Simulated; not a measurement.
# The cost of calculations on KSiNH5

KSiNH5 has 8 atoms, and is taken here with a charge of +1 and with spin multiplicity 1. A run at the CCSD(T)/def2-TZVPPD level (206 basis functions) needed 62 s, on 2 threads of an Arm Neoverse V2. Every run below took under five minutes.

Neighbour distances: K–N 3.13 Å, Si–N 1.77 Å, Si–H 1.48 Å, N–H 1.02 Å. Single points, run with an electronic-structure code. Settings: def2-TZVPPD (206 functions). Each one ran with 2 threads of an Arm Neoverse V2.

| Method | Energy (hartree) | Correlation energy (hartree) | HOMO–LUMO gap (eV) | Wall time | Notes |
| --- | --- | --- | --- | --- | --- |
| PBE-D4 | −946.62816 | – | – | 2.9 s |  |
| r²SCAN-D4 | −946.97832 | – | – | 6.5 s |  |
| B3LYP-D4 | −947.12202 | – | – | 4.3 s |  |
| PBE0-D4 | −946.71471 | – | 6.91 | 3.9 s |  |
| ωB97M-V | −946.99286 | – | – | 16 s |  |
| CCSD(T) | −945.94220 | −0.56496 | – | 62 s | 11 frozen orbitals |

On like hardware and at like settings, r²SCAN-D4 took about 2.2 times as long as PBE-D4, ωB97M-V about 5.5 times and CCSD(T) about 21 times.

The CCSD(T) run was launched with `dft run in.yaml --threads 2 --pin off --events-out ev --progress --plain --max-ram 5222MiB`.

Times are wall-clock times, each measured once on a host shared with other jobs, which makes it rough. The program was a development build of December 2026, and later builds may differ in speed. Unless noted, its times include a search for a lower state from other starts. The results hold for the settings shown, and need not be converged.
